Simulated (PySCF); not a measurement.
# TbN4H8 at 2 levels of theory: results, times and hardware

TbN4H8 has 13 atoms, and is taken here as neutral and with spin multiplicity 1. A run at the M06-L level (126 basis functions) needed 17 s in PySCF, on 2 threads of an Arm Neoverse V2, building on an earlier run. Every run below took under a minute.

Neighbour distances: Tb–N 2.11 Å, Tb–H 2.81 Å, N–H 1.02 Å. Single points with forces, run with PySCF 2.14.0. Settings: Tb lcecp-2-SVP with ECP53, N def2-SVP, H def2-SVP (126 functions); density fitting; 7 f electrons in the core, outside the multiplicity; started from an earlier run. Hardware for each run: 2 threads of an Arm Neoverse V2.

| Method | Energy (hartree) | HOMO–LUMO gap (eV) | Wall time |
| --- | --- | --- | --- |
| M06-L | −267.13241 | 5.11 | 17 s |
| HF | −265.26449 | 12.00 | 4.8 s |

No ratio is drawn from the two times, because of a start from an earlier run.

The M06-L run was launched with `OMP_NUM_THREADS=2 python run.py`.

Times are wall-clock times, each measured once on a shared host, where other jobs can slow it. Results belong to these settings; their convergence is not shown here.
